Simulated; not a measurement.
# HfF at 11 levels of theory: results, times and hardware

HfF has 2 atoms, and is taken here with a charge of +1 and with spin multiplicity 5, which need not be its ground state. A run at the CCSD(T)/def2-QZVPP level (138 basis functions) needed 83 s, on one NVIDIA H100 GPU and 2 threads of an AMD EPYC 7R13 (Zen 3).

Neighbour distances: Hf–F 1.82 Å. Single points, computed with an electronic-structure code. Settings: unrestricted; core potential.

| Method | Basis | Energy (hartree) | Correlation energy (hartree) | Wall time | Hardware | Notes |
| --- | --- | --- | --- | --- | --- | --- |
| PBE | def2-SVP (46 functions) | −147.08315 | – | 17 s | 1 thread, Intel Xeon 6975P-C (Granite Rapids) |  |
| r²SCAN | def2-SVP (46 functions) | −147.15076 | – | 43 s | 1 thread, Intel Xeon 6975P-C (Granite Rapids) |  |
| HF | def2-SVP (46 functions) | −146.33859 | – | 1.8 s | 1 thread, Intel Xeon 6975P-C (Granite Rapids) |  |
| B3LYP | def2-SVP (46 functions) | −147.17802 | – | 23 s | 1 thread, Intel Xeon 6975P-C (Granite Rapids) |  |
| HSE06 | def2-SVP (46 functions) | −147.05788 | – | 24 s | 1 thread, Intel Xeon 6975P-C (Granite Rapids) |  |
| ωB97M-V | def2-SVP (46 functions) | −147.05762 | – | 55 s | 1 thread, Intel Xeon 6975P-C (Granite Rapids) |  |
| B2PLYP | def2-SVP (46 functions) | −146.92031 | – | 22 s | 1 thread, Intel Xeon 6975P-C (Granite Rapids) | 5 frozen orbitals |
| RPA@PBE | def2-SVP (46 functions) | −146.62297 | −0.30072 | 35 s | 1 thread, Intel Xeon 6975P-C (Granite Rapids) | 5 frozen orbitals |
| CCSD(T) | def2-SVP (46 functions) | −146.51101 | −0.17242 | 31 s | 1 thread, Intel Xeon 6975P-C (Granite Rapids) | 5 frozen orbitals |
| CCSD(T) | def2-QZVPP (138 functions) | −146.74970 | −0.26223 | 83 s | 1 × NVIDIA H100 + 2 threads, AMD EPYC 7R13 (Zen 3) | 5 frozen orbitals |
| CCSDT(Q) | def2-SVP (46 functions) | −146.51227 | −0.17367 | 79 s | 1 thread, Intel Xeon 6975P-C (Granite Rapids) | 5 frozen orbitals |

No ratio to PBE/def2-SVP is drawn for the higher levels, because of different hardware or settings or searches for a lower state. CCSDT(Q)/def2-SVP lies 1.26 millihartree below CCSD(T)/def2-SVP.

Another geometry was used too. Neighbour distances: Hf–F 1.89 Å. Single points, computed with an electronic-structure code. Settings: def2-SVP (46 functions); core potential. Each run used 1 thread of an Arm Neoverse V1.

| Method | Energy (hartree) | Correlation energy (hartree) | Wall time | Notes |
| --- | --- | --- | --- | --- |
| PBE | −147.11069 | – | 34 s | unrestricted |
| MP2 | −146.52152 | −0.15861 | 9.5 s | 5 frozen orbitals; restricted open-shell |

No cost ratio is given, since the runs differ in settings.

The CCSD(T)/def2-QZVPP run was launched with `dft run in.yaml --threads 2 --pin off --events-out ev --progress --plain --max-ram 24576MiB --backend cuda --devices 0, --max-vram 18GiB`.

Times are wall-clock times, each measured once on a host shared with other jobs, which makes it rough. Other jobs may have used the GPU too. The program was a development build of December 2026, and later builds may differ in speed. Unless noted, its times include a search for a lower state from other starts. Results belong to these settings; their convergence is not shown here.
